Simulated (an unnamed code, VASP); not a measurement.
# The cost of calculations on Au

The system is a crystal of composition Au. A relaxation of cell and atoms at the B3LYP level (1 atom, 6×6×6 k mesh) finished in 78 s in the unnamed code, on one NVIDIA H100 GPU and 2 threads of an AMD EPYC 7R13 (Zen 3).

Starting cell: 1 atom, space group Im-3m, edges of 2.870 Å, angles of 109.5°, 18.21 Å³ per atom. Relaxations of cell and atoms, run with the unnamed code. Settings: no spin polarisation.

| Method | Basis | k mesh | Relaxed volume (Å³/atom) | Gap (eV) | Wall time | Hardware | Notes |
| --- | --- | --- | --- | --- | --- | --- | --- |
| PBE | PAW, 420 eV | 11×11×11 | 18.09 | none | 1.8 s | 2 threads, Arm Neoverse V2 |  |
| r²SCAN | PAW, 500 eV | 11×11×11 | 17.67 | none | 8.2 s | 2 threads, Intel Xeon at 2.7 GHz |  |
| HF | PAW, 420 eV | 6×6×6 | 20.36 | none | 27 s | 1 × NVIDIA H100 + 2 threads, AMD EPYC 7R13 (Zen 3) |  |
| B3LYP | PAW, 420 eV | 6×6×6 | 18.87 | none | 78 s | 1 × NVIDIA H100 + 2 threads, AMD EPYC 7R13 (Zen 3) |  |
| HSE06 | PAW, 420 eV | 6×6×6 | 17.65 | none | 46 s | 1 × NVIDIA H100 + 2 threads, AMD EPYC 7R13 (Zen 3) | also fields on a grid |
| PBE0 | PAW, 420 eV | 6×6×6 | 17.65 | none | 23 s | 2 threads, Arm Neoverse V1 |  |

No ratio to PBE is drawn for the higher levels, since the runs differ in hardware and settings. A busy host probably lengthened the run of B3LYP.

The cell is the same as at the start above. Single points, computed with VASP 6.6.1. Settings: plane waves to 520 eV with PAW (Au); a 6×6×6 k mesh; no spin polarisation. Each run used 1 MPI rank on an Intel Xeon Platinum 8259CL (Cascade Lake).

| Method | Gap (eV) | Pressure (GPa) |
| --- | --- | --- |
| LDA | none | −13.2 |
| r²SCAN | none | −4.7 |
| HSE06 | none | −4.0 |

Each step of the HSE06 (VASP) run was launched with `mpirun -np 1 vasp_std > vasp.out`.

Each time is the wall time of a single run on a host shared with other jobs, which makes it rough. Other jobs may have used the GPU too. The times of the unnamed code are those of a development build of December 2026. The results hold for the settings shown, and need not be converged.
